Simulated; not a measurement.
# What PBE and CCSD(T) cost for CH4FGaO2

CH4FGaO2 (SMILES [OH][Ga]([OH])[CH2]F) has 9 atoms, and is taken here as neutral and with spin multiplicity 1. A run at the CCSD(T)/def2-TZVPP level (228 basis functions) finished in 2.6 min, on 4 threads of an Arm Neoverse V2. Every run below took under five minutes.

Neighbour distances include: Ga–O 1.78 Å, Ga–C 1.98 Å, C–F 1.39 Å, O–H 0.96 Å. Single points, computed with an electronic-structure code. Hardware for each run: 4 threads of an Arm Neoverse V2.

| Method | Basis | Energy (hartree) | Correlation energy (hartree) | HOMO–LUMO gap (eV) | Dipole (D) | Wall time | Notes |
| --- | --- | --- | --- | --- | --- | --- | --- |
| PBE-D4 | def2-TZVPP (228 functions) | −2215.25071 | – | 5.64 | 0.63 | 1.9 s | also forces |
| r²SCAN-D4 | def2-TZVPP (228 functions) | −2215.69548 | – | 6.35 | 0.65 | 3.8 s | also forces |
| PBE0-D4 | def2-TZVPP (228 functions) | −2215.28878 | – | 8.03 | – | 2.4 s |  |
| ωB97M-V | def2-TZVPP (228 functions) | −2215.64976 | – | 12.01 | 0.66 | 9.0 s | also forces |
| ωB97X-V | def2-TZVPP (228 functions) | −2215.56775 | – | 12.42 | – | 6.5 s |  |
| B2PLYP | def2-TZVPP (228 functions) | −2215.29631 | – | – | – | 4.2 s | 13 frozen orbitals |
| MP2 | def2-QZVPP (437 functions) | −2214.29930 | −1.45430 | – | – | 18 s | 13 frozen orbitals |
| CCSD(T) | def2-TZVPP (228 functions) | −2213.97003 | −1.17922 | – | – | 2.6 min | 13 frozen orbitals |

With matching settings and hardware, r²SCAN-D4/def2-TZVPP took about 1.9 times as long as PBE-D4/def2-TZVPP, and ωB97M-V/def2-TZVPP about 4.6 times. No ratio to PBE-D4/def2-TZVPP is drawn for the other higher levels, since the runs differ in settings.

The CCSD(T)/def2-TZVPP run was launched with `dft run in.yaml --threads 4 --pin off --events-out ev --progress --plain --max-ram 10444MiB`.

Times are wall-clock times, each measured once on a shared host, where other jobs can slow it. The times of the program are those of a development build of December 2026. Unless noted, its times include a search for a lower state from other starts. The results hold for the settings shown, and need not be converged.
